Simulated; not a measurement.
# CH5ClInN at 11 levels of theory: results, times and hardware

CH5ClInN (SMILES [NH2][InH][CH2]Cl) has 9 atoms, and is taken here as neutral and with spin multiplicity 1. A run at the CCSD(T)/def2-TZVPP level (224 basis functions) took 65 s, on 4 threads of an Intel Xeon Platinum 8375C (Ice Lake). Every run below took under five minutes.

Neighbour distances include: In–N 2.01 Å, In–C 2.16 Å, C–Cl 1.80 Å, In–H 1.71 Å. Single points, computed with an electronic-structure code. Settings: core potential. Each one ran with 4 threads of an Intel Xeon Platinum 8375C (Ice Lake).

| Method | Basis | Energy (hartree) | Correlation energy (hartree) | HOMO–LUMO gap (eV) | Dipole (D) | Wall time | Notes |
| --- | --- | --- | --- | --- | --- | --- | --- |
| LDA | def2-TZVPP (224 functions) | −743.59891 | – | 3.92 | – | 1.0 s |  |
| BLYP-D4 | def2-TZVPP (224 functions) | −746.16626 | – | 3.90 | – | 1.4 s |  |
| B97M-V | def2-TZVPP (224 functions) | −746.11587 | – | 4.29 | – | 5.5 s |  |
| r²SCAN-D4 | def2-TZVPP (224 functions) | −746.22846 | – | 4.48 | 1.54 | 3.0 s | also forces |
| HSE06-D4 | def2-TZVPP (224 functions) | −745.96771 | – | 5.23 | – | 2.3 s |  |
| LC-ωPBE | def2-TZVPP (224 functions) | −746.09317 | – | 10.73 | – | 2.0 s |  |
| PBE0-D4 | def2-TZVPP (224 functions) | −745.98259 | – | 5.99 | – | 2.0 s |  |
| B2PLYP | def2-TZVPP (224 functions) | −745.81608 | – | – | – | 3.8 s | 11 frozen orbitals |
| MP2 | def2-QZVPP (416 functions) | −745.10368 | −1.11173 | – | – | 11 s | 11 frozen orbitals |
| RPA@PBE | def2-TZVPP (224 functions) | −745.29159 | −1.37493 | – | – | 4.8 s | 11 frozen orbitals |
| CCSD(T) | def2-TZVPP (224 functions) | −744.91450 | −0.94173 | – | – | 65 s | 11 frozen orbitals |

With matching settings and hardware, B2PLYP/def2-TZVPP took about 3.8 times as long as LDA/def2-TZVPP, RPA@PBE/def2-TZVPP about 4.8 times and CCSD(T)/def2-TZVPP about 65 times. No ratio to LDA/def2-TZVPP is drawn for r²SCAN-D4/def2-TZVPP or MP2/def2-QZVPP, since the runs differ in settings.

The CCSD(T)/def2-TZVPP run was launched with `dft run in.yaml --threads 4 --pin off --events-out ev --progress --plain --max-ram 10444MiB`.

Each time is the wall time of a single run on a host shared with other jobs, which makes it rough. The program was a development build of December 2026, and later builds may differ in speed. Unless noted, its times include a search for a lower state from other starts. Results belong to these settings; their convergence is not shown here.
